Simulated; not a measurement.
# Al4Bi3Sb: results and run times by method

The system is a crystal of composition Al4Bi3Sb. A run at the r²SCAN level (8 atoms, 6×6×6 k mesh) needed 24 s, on 2 threads of an AMD EPYC 7B13 (Zen 3). Every run below took under a minute.

Cell: 8 atoms, space group R3m, edges of 14.803 Å, angles of 17.4°, 31.52 Å³ per atom. Single points with forces and stress, run with an electronic-structure code. Settings: a 6×6×6 k mesh; no spin polarisation. Each one ran with 2 threads of an AMD EPYC 7B13 (Zen 3).
- PBE (plane waves to 420 eV with PAW; also bands on a path): 19 s; gap 0.03 eV, pressure 1.3 GPa, largest force 0.029 eV/Å
- r²SCAN (plane waves to 500 eV with PAW): 24 s; gap 0.47 eV, pressure 0.0 GPa, largest force 0.001 eV/Å

No ratio is drawn from the two times, since the runs differ in settings.

The r²SCAN run was launched with `dft run input.yaml --threads 2 --pin off --max-ram 3686MiB --backend cpu --events-out ev --progress --plain --runs-dir out`.

Each time is the wall time of a single run on a host shared with other jobs, which makes it rough. The program was a development build of December 2026, and later builds may differ in speed. Gaps are read on the k mesh, which can miss the band edges. Results belong to these settings; their convergence is not shown here.
